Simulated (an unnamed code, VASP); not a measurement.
Mg32O31Br at 2 levels of theory: results, times and hardware

The system is a supercell of composition Mg32O31Br with a charge of −1 per cell. A run at the HSE06 level (64 atoms, 1×1×1 shifted k mesh) took 8.9 s in the unnamed code, on one NVIDIA GB200 GPU and 8 threads of an Arm Neoverse V2.

Cell: 64 atoms, edges of 8.429 Å, angles of 90°, 9.36 Å³ per atom. Single point with forces, populations and analysis of states, computed with the unnamed code. Settings: plane waves to 420 eV with PAW; a 1×1×1 shifted k mesh; no spin polarisation; symmetry off. HSE06 took 8.9 s on one NVIDIA GB200 GPU and 8 threads of an Arm Neoverse V2. Result: gap 1.83 eV, largest force 0.076 eV/Å.

At one k point in this cell, the results of HSE06 may be off.

The cell is the same as above. Single point with forces and stress, run with VASP 6.6.1. Settings: plane waves to 520 eV with PAW (Br, Mg, O); a 1×1×1 shifted k mesh; no spin polarisation; symmetry off. PBEsol result: largest force 0.033 eV/Å.

The HSE06 run was launched with:
    dft run in.yaml --threads 8 --pin off --max-ram 118750MiB --runs-dir r --events-out ev --progress --plain --backend cuda --devices 0, --max-vram 170GiB

Times are wall-clock times, each measured once on a shared host, where other jobs can slow it. Other jobs may have used the GPU too. The unnamed code was a development build of December 2026, and later builds may differ in speed. Gaps lie between the cell's highest filled and lowest empty level on the k mesh. The 1×1×1 mesh is coarse, and a denser one would cost more. The results hold for the settings shown, and need not be converged.
